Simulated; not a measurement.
# C12H8O2S: results and run times by method

C12H8O2S (SMILES O=S1(=O)c2ccccc2-c2ccccc21) has 23 atoms, and is taken here as neutral and with spin multiplicity 3, which need not be its ground state. A run at the PBE0-D4/def2-SVP level (254 basis functions) needed 29 s, on 4 threads of an Arm Neoverse V2.

Neighbour distances: S–O 1.48 Å, C–S 1.81 Å, C–C 1.39 to 1.48 Å, C–H 1.10 Å. Single points, computed with an electronic-structure code. Settings: def2-SVP (254 functions); unrestricted; no search from other starts. Each run used 4 threads of an Arm Neoverse V2.
- PBE-D4 (started from an earlier run): 12 s; energy −1009.12710 hartree
- PBE0-D4: 29 s; energy −1009.17129 hartree

No cost ratio is given, since the runs differ in settings.

The PBE0-D4 run was launched with `dft run in.yaml --threads 4 --pin off --events-out ev --progress --plain --max-ram 6963MiB`.

Each time is the wall time of a single run on a host shared with other jobs, which makes it rough. The times of the program are those of a development build of December 2026. Results belong to these settings; their convergence is not shown here.
